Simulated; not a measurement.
# How long does CCSD(T) take for CH6NS?

CH6NS has 9 atoms, and is taken here with a charge of +1 and with spin multiplicity 1. A run at the CCSD(T)/def2-TZVPP level (188 basis functions) finished in 12 s, on 2 threads of an AMD EPYC 9B45 (Zen 5). Every run below took under a minute.

Neighbour distances include: C–S 1.65 Å, C–N 1.47 Å, S–H 1.36 to 1.38 Å, N–H 1.02 to 1.03 Å. Single points, computed with an electronic-structure code. Settings: def2-TZVPP (188 functions). Each run used 2 threads of an AMD EPYC 9B45 (Zen 5).

| Method | Energy (hartree) | Correlation energy (hartree) | HOMO–LUMO gap (eV) | Wall time | Notes |
| --- | --- | --- | --- | --- | --- |
| PBE-D4 | −494.07613 | – | – | 0.70 s |  |
| r²SCAN-D4 | −494.28051 | – | – | 1.2 s |  |
| B3LYP-D4 | −494.39355 | – | – | 0.95 s |  |
| PBE0-D4 | −494.11706 | – | 6.29 | 0.95 s |  |
| ωB97M-V | −494.28558 | – | – | 2.6 s |  |
| CCSD(T) | −493.69162 | −0.63608 | – | 12 s | 7 frozen orbitals |

On like hardware and at like settings, ωB97M-V took about 2.2 times as long as r²SCAN-D4, and CCSD(T) about 10 times. No ratio to r²SCAN-D4 is drawn for B3LYP-D4 or PBE0-D4, because of a very short run.

The CCSD(T) run was launched with `dft run in.yaml --threads 2 --pin off --events-out ev --progress --plain --max-ram 4352MiB`.

Each time is the wall time of a single run on a shared host, where other jobs can slow it. The program was a development build of December 2026, and later builds may differ in speed. Unless noted, its times include a search for a lower state from other starts. The results hold for the settings shown, and need not be converged.
